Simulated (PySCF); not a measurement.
# C7H16Ge at 2 levels of theory: results, times and hardware

C7H16Ge (SMILES CCC1CC[CH]([GeH3])C1) has 24 atoms, and is taken here as neutral and with spin multiplicity 1. An NMR calculation at the PBE0/pcSseg-1 level (240 basis functions) took 1.7 min in PySCF, on 1 thread of an Arm Neoverse N1. Every run below took under five minutes.

Neighbour distances: Ge–C 1.96 Å, C–C 1.52 to 1.55 Å, Ge–H 1.54 Å, C–H 1.10 to 1.11 Å. NMR calculations, run with PySCF 2.14.0 (with in-house routines). Settings: pcSseg-1 (240 functions); density fitting. Each run used 1 thread of an Arm Neoverse N1.

| Method | Mean C shielding (ppm) | Mean H shielding (ppm) | HOMO–LUMO gap (eV) | Wall time | Notes |
| --- | --- | --- | --- | --- | --- |
| KT2 | 149.2 | 29.37 | 6.96 | 2.0 min |  |
| PBE0 | 151.9 | 29.54 | 9.05 | 1.7 min | also field gradients |

No cost ratio is given, since the runs differ in settings.

Times are wall-clock times, each measured once on a shared host, where other jobs can slow it. Results belong to these settings; their convergence is not shown here.
